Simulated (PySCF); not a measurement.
# Timings for CLaO: PBE and ωB97X

CLaO has 3 atoms, and is taken here with a charge of +3 and with spin multiplicity 1. A run at the ωB97X level (60 basis functions) took 1.2 s in PySCF, on 2 threads of an Arm Neoverse V2, building on an earlier run. Every run below took under ten seconds.

Neighbour distances: La–C 2.74 Å, C–O 1.11 Å. Single points with forces, computed with PySCF 2.14.0. Settings: La def2-SVP with ECP46, C def2-SVP, O def2-SVP (60 functions); density fitting; started from an earlier run. Each one ran with 2 threads of an Arm Neoverse V2.
- PBE: 1.0 s; energy −143.35984 hartree, HOMO–LUMO gap 4.73 eV
- ωB97X: 1.2 s; energy −143.45332 hartree, HOMO–LUMO gap 12.14 eV

No cost ratio is given, because of a start from an earlier run.

The ωB97X run was launched with `OMP_NUM_THREADS=2 python run.py`.

Each time is the wall time of a single run on a host shared with other jobs, which makes it rough. The results hold for the settings shown, and need not be converged.
